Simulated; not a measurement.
# Timings for ZrMo16S36: LDA, HSE06 and more

The system is a supercell of composition ZrMo16S36 with a charge of −4 per cell. A run at the HSE06 level (53 atoms, 1×1×1 shifted k mesh) finished in 2.9 min, on 8 threads of an Intel Xeon Platinum 8259CL (Cascade Lake). Every run below took under five minutes.

Cell: 53 atoms, edges of 9.367, 9.367 and 12.083 Å, angles of 90°, 90° and 120°, 17.32 Å³ per atom. Single points with forces, computed with an electronic-structure code. Settings: a 1×1×1 shifted k mesh; no spin polarisation. Hardware for each run: 8 threads of an Intel Xeon Platinum 8259CL (Cascade Lake).
- LDA (plane waves to 420 eV with PAW (an earlier set)): 11 s; gap 0.32 eV, largest force 0.399 eV/Å
- PBEsol (plane waves to 420 eV with PAW (an earlier set)): 10 s; gap 0.32 eV, largest force 0.227 eV/Å
- r²SCAN (plane waves to 500 eV with PAW (an earlier set)): 20 s; gap 0.37 eV, largest force 0.256 eV/Å
- HSE06 (plane waves to 420 eV with PAW (an earlier set)): 2.9 min; largest force 0.608 eV/Å

With matching settings and hardware, HSE06 took about 15 times as long as LDA. No ratio to LDA is drawn for r²SCAN, since the runs differ in settings. At one k point in this cell, the results of HSE06 may be off.

The HSE06 run was launched with `dft run input.yaml --threads 8 --pin off --max-ram 18841MiB --backend cpu --events-out ev --progress --plain --runs-dir out`.

Each time is the wall time of a single run on a host shared with other jobs, which makes it rough. The program was a development build of December 2026, and later builds may differ in speed. Gaps lie between the cell's highest filled and lowest empty level on the k mesh. The 1×1×1 mesh is coarse, and a denser one would cost more. The results hold for the settings shown, and need not be converged.
